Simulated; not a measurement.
# How long does r²SCAN take for C4H11ClSi?

C4H11ClSi (SMILES CC(C)C[SiH2]Cl) has 17 atoms, and is taken here as neutral and with spin multiplicity 1. A run at the r²SCAN-D4/def2-SVP level (147 basis functions) finished in 3.9 s, on 2 threads of an Arm Neoverse V2.

Neighbour distances include: Si–Cl 2.03 Å, Si–C 1.90 Å, C–C 1.53 Å, Si–H 1.46 Å. Single points, computed with an electronic-structure code. Hardware for each run: 2 threads of an Arm Neoverse V2.

| Method | Basis | Energy (hartree) | Wall time | Notes |
| --- | --- | --- | --- | --- |
| r²SCAN-D4 | def2-SVP (147 functions) | −908.28702 | 3.9 s | no search from other starts |
| HF | STO-3G (49 functions) | −896.30381 | 0.28 s |  |

No ratio is drawn from the two times, since the runs differ in settings.

The r²SCAN-D4/def2-SVP run was launched with `dft run input.yaml --threads 2 --pin off --max-ram 4350MiB --events-out events.jsonl --progress --plain --runs-dir runs`.

Each time is the wall time of a single run on a host shared with other jobs, which makes it rough. The times of the program are those of a development build of December 2026. Unless noted, its times include a search for a lower state from other starts. Results belong to these settings; their convergence is not shown here.
